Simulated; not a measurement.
# What r²SCAN and CCSD(T) cost for C4H2BrF2N

C4H2BrF2N (SMILES N#CC(=CBr)C(F)F) has 10 atoms, and is taken here as neutral and with spin multiplicity 1. A run at the CCSD(T)/def2-SVP level (140 basis functions) needed 64 s, on 4 threads of an Arm Neoverse N1. Every run below took under five minutes.

Neighbour distances include: C–Br 1.87 Å, C–F 1.35 to 1.36 Å, C–N 1.16 Å, C–C 1.35 to 1.52 Å. Single points, run with an electronic-structure code. Hardware for each run: 4 threads of an Arm Neoverse N1.

| Method | Basis | Energy (hartree) | Correlation energy (hartree) | HOMO–LUMO gap (eV) | Dipole (D) | Wall time | Notes |
| --- | --- | --- | --- | --- | --- | --- | --- |
| PBE0 | def2-SVPD (203 functions) | −2980.85036 | – | 5.90 | 3.17 | 10 s | also forces |
| MP2 | def2-TZVPP (293 functions) | −2980.08058 | −1.57890 | – | – | 15 s | 16 frozen orbitals |
| CCSD(T) | def2-SVP (140 functions) | −2979.03106 | −1.33198 | – | – | 64 s | 16 frozen orbitals |

No ratio to PBE0/def2-SVPD is drawn for MP2/def2-TZVPP or CCSD(T)/def2-SVP, since the runs differ in settings.

Another geometry was used too. Neighbour distances include: C–Br 1.86 Å, C–F 1.35 Å, C–N 1.15 Å, C–C 1.34 to 1.51 Å. Single point, computed with an electronic-structure code. Settings: def2-SVP (140 functions); no search from other starts. r²SCAN-D4 took 3.3 s on 4 threads of an Arm Neoverse N1. Result: energy −2981.33979 hartree.

The CCSD(T)/def2-SVP run was launched with `dft run input.yaml --threads 4 --pin off --max-ram 7830MiB --events-out events.jsonl --progress --plain --runs-dir runs`.

Each time is the wall time of a single run on a shared host, where other jobs can slow it. The program was a development build of December 2026, and later builds may differ in speed. Unless noted, its times include a search for a lower state from other starts. The results hold for the settings shown, and need not be converged.
